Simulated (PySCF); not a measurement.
# How long does PBE0 take for B2H4OF?

B2H4OF (SMILES BO[BH2-]F) has 8 atoms, and is taken here with a charge of −1 and with spin multiplicity 1. An NMR calculation at the PBE0/pcSseg-1 level (88 basis functions) needed 2.6 s in PySCF, on 1 thread of an Arm Neoverse V2. Every run below took under ten seconds.

Neighbour distances: B–F 1.44 Å, B–O 1.31 to 1.49 Å, B–H 1.23 to 1.25 Å. NMR calculation, computed with PySCF 2.14.0 (with in-house routines). Settings: pcSseg-1 (88 functions); density fitting. PBE0 took 2.6 s on 1 thread of an Arm Neoverse V2. Result: mean H shielding 26.70 ppm, HOMO–LUMO gap 6.54 eV.

The geometry is the same as above. Single point, computed with PySCF 2.14.0 (with in-house routines). Settings: ma-def2-TZVP (164 functions); density fitting; continuum solvent, dichloromethane. ωB97X-D3(BJ) took 4.0 s on 1 thread of an Arm Neoverse V2. Result: energy −227.57067 hartree, HOMO–LUMO gap 10.28 eV.

Each time is the wall time of a single run on a host shared with other jobs, which makes it rough. Results belong to these settings; their convergence is not shown here.
